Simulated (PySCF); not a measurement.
C2H3NO2 at 2 levels of theory: results, times and hardware

The system is C2H3NO2 in a periodic box. A run at the G₀W₀@PBE0 level (8 atoms, 1×1×1 k mesh) took 53 s in PySCF, on 2 threads of an Intel Xeon at 2.5 GHz (Skylake/Cascade Lake), building on an earlier run. Every run below took under five minutes.

Cell: 8 atoms, edges of 12.000, 13.000 and 11.000 Å, angles of 90°. Single points, run with PySCF 2.14.0. Settings: Gaussian basis def2-svp (all-electron); a 1×1×1 k mesh; no spin polarisation; integrals read from an earlier run. Each one ran with 2 threads of an Intel Xeon at 2.5 GHz (Skylake/Cascade Lake).

Method     Gap (eV)  Correlation energy (eV/atom)  Wall time  Notes
RPA@PBE    –         −3.995                        73 s       5 frozen bands; time includes a second solve with a finite-size correction
G₀W₀@PBE0  11.20     –                             53 s       5 frozen bands

No cost ratio is given, because of a start from an earlier run. The 11.20 eV of G₀W₀@PBE0 is a quasiparticle gap; its starting point has 6.35 eV.

The G₀W₀@PBE0 run was launched with:
    OMP_NUM_THREADS=2 python -u run.py > log

Each time is the wall time of a single run on a host shared with other jobs, which makes it rough. Gaps lie between the cell's highest filled and lowest empty level on the k mesh. Results belong to these settings; their convergence is not shown here.
